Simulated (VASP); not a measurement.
# What PBE and r²SCAN cost for Os3C

The system is a crystal of composition Os3C. A relaxation of cell and atoms at the r²SCAN level (4 atoms, 6×6×6 k mesh) took 3.0 min in VASP, with 1 MPI rank on an Intel Xeon 6975P-C (Granite Rapids).

Starting cell: 4 atoms, space group Pm-3m, edges of 3.594 Å, angles of 90°, 11.61 Å³ per atom. Relaxations of cell and atoms, run with VASP 6.6.1. Settings: plane waves to 600 eV with PAW (C, Os); a 6×6×6 k mesh; no spin polarisation.

| Method | Relaxed volume (Å³/atom) | Gap (eV) | Wall time | Hardware |
| --- | --- | --- | --- | --- |
| PBE | 13.31 | none | 75 s | 1 MPI rank, Intel Xeon |
| r²SCAN | 13.09 | none | 3.0 min | 1 MPI rank, Intel Xeon 6975P-C (Granite Rapids) |

No cost ratio is given, since the runs differ in hardware and settings. The cell relaxes to 13.09 Å³ per atom with r²SCAN, against 13.31 with PBE. The time of r²SCAN includes a first step with PBE, which took 9.8 s.

Each step of the r²SCAN run was launched with `mpirun -np 1 vasp_std > vasp.out`.

Times are wall-clock times, each measured once on a shared host, where other jobs can slow it. The results hold for the settings shown, and need not be converged.
